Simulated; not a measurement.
How long does CCSD(T) take for Sn2Si2H3F?

Sn2Si2H3F has 8 atoms, and is taken here as neutral and with spin multiplicity 1. A run at the CCSD(T)/def2-SVP level (117 basis functions) took 34 s, on 2 threads of an Intel Xeon Platinum 8259CL (Cascade Lake). Every run below took under a minute.

Neighbour distances include: Sn–Si 2.62 to 3.10 Å, Sn–F 2.17 to 2.18 Å, Si–Si 2.37 Å, Sn–H 2.03 Å. Single points, run with an electronic-structure code. Settings: core potential. Each run used 2 threads of an Intel Xeon Platinum 8259CL (Cascade Lake).

Method   Basis                       Energy (hartree)  Correlation energy (hartree)  HOMO–LUMO gap (eV)  Dipole (D)  Wall time  Notes
PBE0     def2-SVPD (159 functions)   −1108.69811       –                             3.35                1.07        14 s       also forces
MP2      def2-TZVPP (257 functions)  −1106.95370       −1.13076                      –                   –           20 s       19 frozen orbitals
CCSD(T)  def2-SVP (117 functions)    −1106.13314       −0.65163                      –                   –           34 s       19 frozen orbitals

No ratio to PBE0/def2-SVPD is drawn for MP2/def2-TZVPP or CCSD(T)/def2-SVP, since the runs differ in settings.

The CCSD(T)/def2-SVP run was launched with:
    dft run input.yaml --threads 2 --pin off --max-ram 4350MiB --events-out events.jsonl --progress --plain --runs-dir runs

Times are wall-clock times, each measured once on a host shared with other jobs, which makes it rough. The times of the program are those of a development build of December 2026. Unless noted, its times include a search for a lower state from other starts. The results hold for the settings shown, and need not be converged.
